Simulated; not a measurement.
# SrMg6Zr: results and run times by method

The system is a crystal of composition SrMg6Zr. A relaxation of cell and atoms at the r²SCAN level (8 atoms, 6×6×8 k mesh) finished in 2.5 min, on 1 thread of a virtual AMD Turin (Zen 5). Every run below took under five minutes.

Starting cell: 8 atoms, space group P4/mmm, edges of 6.639, 6.639 and 4.673 Å, angles of 90°, 25.74 Å³ per atom. Relaxations of cell and atoms, run with an electronic-structure code. Settings: a 6×6×8 k mesh; no spin polarisation.
- PBE (plane waves to 420 eV with PAW): 1.9 min on 1 thread of an Intel Xeon Platinum 8259CL (Cascade Lake); relaxed volume 25.73 Å³/atom, no gap
- r²SCAN (plane waves to 500 eV with PAW): 2.5 min on 1 thread of a virtual AMD Turin (Zen 5); relaxed volume 25.59 Å³/atom, no gap

No ratio is drawn from the two times, since the runs differ in hardware and settings.

The r²SCAN run was launched with `dft run input.yaml --threads 1 --pin off --max-ram 3072MiB --backend cpu --events-out ev --progress --plain --runs-dir out`.

Each time is the wall time of a single run on a host shared with other jobs, which makes it rough. The program was a development build of December 2026, and later builds may differ in speed. Results belong to these settings; their convergence is not shown here.
